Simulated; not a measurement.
# Al2BiN at 3 levels of theory: results, times and hardware

The system is a crystal of composition Al2BiN. A run at the HSE06 level (8 atoms, 4×4×4 k mesh) needed 72 s, on one NVIDIA H100 GPU and 2 threads of an AMD EPYC 7R13 (Zen 3).

Cell: 8 atoms, space group I-42d, edges of 6.376 Å, angles of 130.7°, 130.7° and 72.4°, 18.23 Å³ per atom. Single points with forces, stress and bands on a path, computed with an electronic-structure code. Settings: no spin polarisation.
- PBE (plane waves to 420 eV with PAW; 8×8×8 mesh): 17 s on 2 threads of an AMD EPYC 7R13 (Zen 3); no gap, pressure 2.0 GPa, largest force 0.159 eV/Å
- r²SCAN (plane waves to 500 eV with PAW; 8×8×8 mesh): 22 s on 2 threads of an AMD EPYC 7R13 (Zen 3); no gap, pressure 0.0 GPa, largest force 0.004 eV/Å
- HSE06 (plane waves to 420 eV with PAW; 4×4×4 mesh): 72 s on one NVIDIA H100 GPU and 2 threads of an AMD EPYC 7R13 (Zen 3); gap 0.16 eV, pressure −1.1 GPa, largest force 0.010 eV/Å

No ratio to PBE is drawn for r²SCAN or HSE06, since the runs differ in hardware or settings.

Starting cell: 8 atoms, space group I-42d, edges of 6.390 Å, angles of 130.1°, 130.1° and 73.2°, 18.62 Å³ per atom. Relaxation of cell and atoms, run with an electronic-structure code. Settings: plane waves to 500 eV with PAW; a 6×6×6 k mesh; no spin polarisation. r²SCAN took 54 s on 2 threads of an AMD EPYC 7R13 (Zen 3). Result: relaxed volume 18.23 Å³/atom, no gap.

The r²SCAN (relaxation) run was launched with `dft run input.yaml --threads 2 --pin off --max-ram 29491MiB --backend cpu --events-out ev --progress --plain --runs-dir out`.

Each time is the wall time of a single run on a host shared with other jobs, which makes it rough. Other jobs may have used the GPU too. The times of the program are those of a development build of December 2026. Gaps are read on the k mesh, which can miss the band edges. Results belong to these settings; their convergence is not shown here.
